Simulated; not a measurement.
# Mn2O4 at 7 levels of theory: results, times and hardware

Mn2O4 has 6 atoms, and is taken here with a charge of +1 and with spin multiplicity 2. A run at the MP2/def2-TZVP level (214 basis functions) took 10 s, on 4 threads of an Arm Neoverse V2, building on an earlier run. Every run below took under a minute.

Neighbour distances: Mn–Mn 2.59 Å, Mn–O 1.71 to 1.88 Å, O–O 1.23 Å. Single points, run with an electronic-structure code. Settings: def2-TZVP (214 functions); unrestricted; no search from other starts; started from an earlier run. Hardware for each run: 4 threads of an Arm Neoverse V2.

| Method | Energy (hartree) | Correlation energy (hartree) | Wall time | Notes |
| --- | --- | --- | --- | --- |
| PBE-D4 | −2602.03515 | – | 5.5 s | also forces |
| r²SCAN-D4 | −2602.60593 | – | 11 s |  |
| HF | −2598.88367 | – | 17 s |  |
| CAM-B3LYP-D4 | −2602.75641 | – | 11 s |  |
| PBE0-D4 | −2601.99355 | – | 9.5 s |  |
| PBE-QIDH | −2601.60061 | – | 15 s | 14 frozen orbitals |
| MP2 | −2600.53664 | −1.65295 | 10 s | 14 frozen orbitals |

No ratio to PBE-D4 is drawn for the higher levels, since the runs differ in settings. ⟨S²⟩ of the unrestricted determinant reaches 6.42, against 0.75 for a pure spin state.

The MP2 run was launched with `dft run in.yaml --threads 4 --pin off --events-out ev --progress --plain --max-ram 4787MiB`.

Times are wall-clock times, each measured once on a shared host, where other jobs can slow it. The program was a development build of December 2026, and later builds may differ in speed. Results belong to these settings; their convergence is not shown here.
